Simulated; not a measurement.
Timings for C3H3ClF2: r²SCAN, CCSD(T) and more

C3H3ClF2 (SMILES FC(F)C=CCl) has 9 atoms, and is taken here as neutral and with spin multiplicity 1. A run at the CCSD(T)/def2-SVP level (103 basis functions) took 10 s, on 2 threads of an Arm Neoverse V2. Every run below took under a minute.

Neighbour distances: C–Cl 1.73 Å, C–F 1.36 Å, C–C 1.33 to 1.50 Å, C–H 1.09 to 1.11 Å. Single points, run with an electronic-structure code. Each one ran with 2 threads of an Arm Neoverse V2.

Method   Basis                       Energy (hartree)  Correlation energy (hartree)  HOMO–LUMO gap (eV)  Dipole (D)  Wall time  Notes
PBE0     def2-SVPD (157 functions)   −775.14963        –                             7.07                1.51        4.2 s      also forces
MP2      def2-TZVPP (239 functions)  −775.00936        −1.16373                      –                   –           5.7 s      10 frozen orbitals
CCSD(T)  def2-SVP (103 functions)    −774.26647        −0.96107                      –                   –           10 s       10 frozen orbitals

No ratio to PBE0/def2-SVPD is drawn for MP2/def2-TZVPP or CCSD(T)/def2-SVP, since the runs differ in settings.

Another geometry was used too. Neighbour distances: C–Cl 1.71 Å, C–F 1.36 Å, C–C 1.32 to 1.50 Å, C–H 1.08 to 1.10 Å. Single point, computed with an electronic-structure code. Settings: def2-SVP (103 functions); no search from other starts. r²SCAN-D4 took 1.7 s on 2 threads of an Arm Neoverse V2. Result: energy −775.41308 hartree.

The CCSD(T)/def2-SVP run was launched with:
    dft run input.yaml --threads 2 --pin off --max-ram 4350MiB --events-out events.jsonl --progress --plain --runs-dir runs

Times are wall-clock times, each measured once on a shared host, where other jobs can slow it. The program was a development build of December 2026, and later builds may differ in speed. Unless noted, its times include a search for a lower state from other starts. Results belong to these settings; their convergence is not shown here.
